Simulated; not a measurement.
# What HF and r²SCAN cost for C3H10AlO

C3H10AlO (SMILES CC[CH2][AlH][OH2+]) has 15 atoms, and is taken here with a charge of +1 and with spin multiplicity 1. A run at the r²SCAN-D4/def2-SVP level (124 basis functions) took 2.7 s, on 2 threads of an Arm Neoverse V1. Every run below took under ten seconds.

Neighbour distances include: Al–O 1.86 Å, Al–C 1.97 Å, C–C 1.52 to 1.55 Å, Al–H 1.52 Å. Single points, computed with an electronic-structure code. Each one ran with 2 threads of an Arm Neoverse V1.
- r²SCAN-D4 (def2-SVP, 124 functions; no search from other starts): 2.7 s; energy −437.39947 hartree
- HF (STO-3G, 39 functions): 0.20 s; energy −430.81573 hartree

No cost ratio is given, since the runs differ in settings.

The r²SCAN-D4/def2-SVP run was launched with `dft run input.yaml --threads 2 --pin off --max-ram 4350MiB --events-out events.jsonl --progress --plain --runs-dir runs`.

Each time is the wall time of a single run on a host shared with other jobs, which makes it rough. The times of the program are those of a development build of December 2026. Unless noted, its times include a search for a lower state from other starts. The results hold for the settings shown, and need not be converged.
